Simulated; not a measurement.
# Timings for C3H6Cu: HF and r²SCAN

C3H6Cu has 10 atoms, and is taken here as neutral and with spin multiplicity 2. A run at the r²SCAN-D4/def2-SVP level (103 basis functions) took 4.8 s, on 2 threads of an Arm Neoverse V1. Every run below took under ten seconds.

Neighbour distances: Cu–C 1.99 Å, C–C 1.33 to 1.50 Å, Cu–H 1.57 Å, C–H 1.09 to 1.10 Å. Single points, run with an electronic-structure code. Settings: unrestricted. Each run used 2 threads of an Arm Neoverse V1.

| Method | Basis | Energy (hartree) | Wall time | Notes |
| --- | --- | --- | --- | --- |
| r²SCAN-D4 | def2-SVP (103 functions) | −1757.93022 | 4.8 s | no search from other starts |
| HF | STO-3G (39 functions) | −1736.13980 | 4.5 s |  |

No cost ratio is given, since the runs differ in settings. ⟨S²⟩ of the unrestricted determinant reaches 2.06, against 0.75 for a pure spin state.

The r²SCAN-D4/def2-SVP run was launched with `dft run input.yaml --threads 2 --pin off --max-ram 4350MiB --events-out events.jsonl --progress --plain --runs-dir runs`.

Each time is the wall time of a single run on a host shared with other jobs, which makes it rough. The program was a development build of December 2026, and later builds may differ in speed. Unless noted, its times include a search for a lower state from other starts. The results hold for the settings shown, and need not be converged.
